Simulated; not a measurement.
# CH2FInO at 3 levels of theory: results, times and hardware

CH2FInO (SMILES FC[O][In]) has 6 atoms, and is taken here as neutral and with spin multiplicity 1. A run at the CCSD(T)/def2-TZVP level (155 basis functions) needed 20 s, on 1 thread of an Intel Xeon 6975P-C (Granite Rapids). Every run below took under a minute.

Neighbour distances: In–O 2.12 Å, C–F 1.44 Å, C–O 1.33 Å, C–H 1.11 Å. Single points, run with an electronic-structure code. Settings: core potential. Each one ran with 1 thread of an Intel Xeon 6975P-C (Granite Rapids).

| Method | Basis | Energy (hartree) | Correlation energy (hartree) | HOMO–LUMO gap (eV) | Dipole (D) | Wall time | Notes |
| --- | --- | --- | --- | --- | --- | --- | --- |
| PBE0 | def2-TZVPD (191 functions) | −404.42400 | – | 5.66 | 1.57 | 6.3 s | also forces |
| CCSD(T) | def2-TZVP (155 functions) | −403.62809 | −0.95252 | – | – | 20 s | 7 frozen orbitals |

No ratio is drawn from the two times, since the runs differ in settings.

Another geometry was used too. Neighbour distances: In–O 2.20 Å, C–F 1.60 Å, C–O 1.28 Å, C–H 1.10 Å. Single point, run with an electronic-structure code. Settings: def2-SVP (78 functions); no search from other starts; core potential. r²SCAN-D4 took 0.99 s on 1 thread of an Intel Xeon 6975P-C (Granite Rapids). Result: energy −404.34421 hartree, HOMO–LUMO gap 3.94 eV.

The CCSD(T)/def2-TZVP run was launched with `dft run input.yaml --threads 1 --pin off --max-ram 2610MiB --events-out events.jsonl --progress --plain --runs-dir runs`.

Times are wall-clock times, each measured once on a host shared with other jobs, which makes it rough. The times of the program are those of a development build of December 2026. Unless noted, its times include a search for a lower state from other starts. The results hold for the settings shown, and need not be converged.
